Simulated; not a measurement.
# C3Si4: results and run times by method

C3Si4 has 7 atoms, and is taken here with a charge of −1 and with spin multiplicity 2. A run at the PBE0-D4/def2-TZVPD level (283 basis functions) finished in 72 s, on 4 threads of an Arm Neoverse V1. Every run below took under five minutes.

Neighbour distances: Si–Si 2.23 to 2.62 Å, Si–C 1.77 to 2.08 Å, C–C 1.31 to 1.35 Å. Single points, computed with an electronic-structure code. Settings: def2-TZVPD (283 functions); unrestricted; no search from other starts. Each one ran with 4 threads of an Arm Neoverse V1.

| Method | Energy (hartree) | Wall time | Notes |
| --- | --- | --- | --- |
| PBE-D4 | −1271.54599 | 22 s | started from an earlier run |
| PBE0-D4 | −1271.62668 | 72 s |  |
| ωB97M-V | −1272.11682 | 2.4 min | started from an earlier run |

No ratio to PBE-D4 is drawn for PBE0-D4 or ωB97M-V, because of different settings or a start from an earlier run. The highest filled level lies above zero in at least one run, where the extra charge is then held only by the finite basis.

The PBE0-D4 run was launched with `dft run in.yaml --threads 4 --pin off --events-out ev --progress --plain --max-ram 4787MiB`.

Each time is the wall time of a single run on a host shared with other jobs, which makes it rough. The program was a development build of December 2026, and later builds may differ in speed. Results belong to these settings; their convergence is not shown here.
